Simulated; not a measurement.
# GeSi2H5: results and run times by method

GeSi2H5 (SMILES [SiH2+][SiH2][GeH]) has 8 atoms, and is taken here with a charge of +1 and with spin multiplicity 1. A run at the r²SCAN-D4/def2-SVP level (93 basis functions) took 1.5 s, on 2 threads of an Intel Xeon Platinum 8259CL (Cascade Lake).

Neighbour distances: Ge–Si 2.49 Å, Si–Si 2.37 Å, Ge–H 1.63 Å, Si–H 1.47 to 1.49 Å. Single points, computed with an electronic-structure code. Hardware for each run: 2 threads of an Intel Xeon Platinum 8259CL (Cascade Lake).

| Method | Basis | Energy (hartree) | HOMO–LUMO gap (eV) | Wall time | Notes |
| --- | --- | --- | --- | --- | --- |
| r²SCAN-D4 | def2-SVP (93 functions) | −2658.12242 | 2.02 | 1.5 s | no search from other starts |
| HF | STO-3G (41 functions) | −2625.61408 | – | 0.24 s |  |

No cost ratio is given, since the runs differ in settings.

The r²SCAN-D4/def2-SVP run was launched with `dft run input.yaml --threads 2 --pin off --max-ram 4350MiB --events-out events.jsonl --progress --plain --runs-dir runs`.

Times are wall-clock times, each measured once on a host shared with other jobs, which makes it rough. The program was a development build of December 2026, and later builds may differ in speed. Unless noted, its times include a search for a lower state from other starts. The results hold for the settings shown, and need not be converged.
